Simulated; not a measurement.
# What PBE and PBE0 cost for Al6As6H18

Al6As6H18 has 30 atoms, and is taken here with a charge of −1 and with spin multiplicity 2. A run at the PBE0-D4/def2-TZVP level (618 basis functions) took 9.5 s, on one NVIDIA H100 GPU and 2 threads of an AMD EPYC 7R13 (Zen 3). Every run below took under ten seconds.

Neighbour distances: Al–As 2.46 to 2.53 Å, As–H 1.52 to 1.53 Å, Al–H 1.60 to 1.62 Å. Single points, run with an electronic-structure code. Settings: def2-TZVP (618 functions); unrestricted; no search from other starts; density fitting. Each run used one NVIDIA H100 GPU and 2 threads of an AMD EPYC 7R13 (Zen 3).
- BLYP-D4 (started from an earlier run): 4.7 s; energy −14881.33605 hartree
- PBE-D4 (started from an earlier run): 5.5 s; energy −14878.19330 hartree
- PBE0-D4: 9.5 s; energy −14878.74510 hartree

No ratio to PBE-D4 is drawn for PBE0-D4, since the runs differ in settings. The highest filled level lies above zero in at least one run, where the extra charge is then held only by the finite basis.

The PBE0-D4 run was launched with `dft run in.yaml --threads 2 --pin off --events-out ev --progress --plain --max-ram 32768MiB --backend cuda --devices 0, --max-vram 18GiB`.

Times are wall-clock times, each measured once on a host shared with other jobs, which makes it rough. Other jobs may have used the GPU too. The times of the program are those of a development build of December 2026. The results hold for the settings shown, and need not be converged.
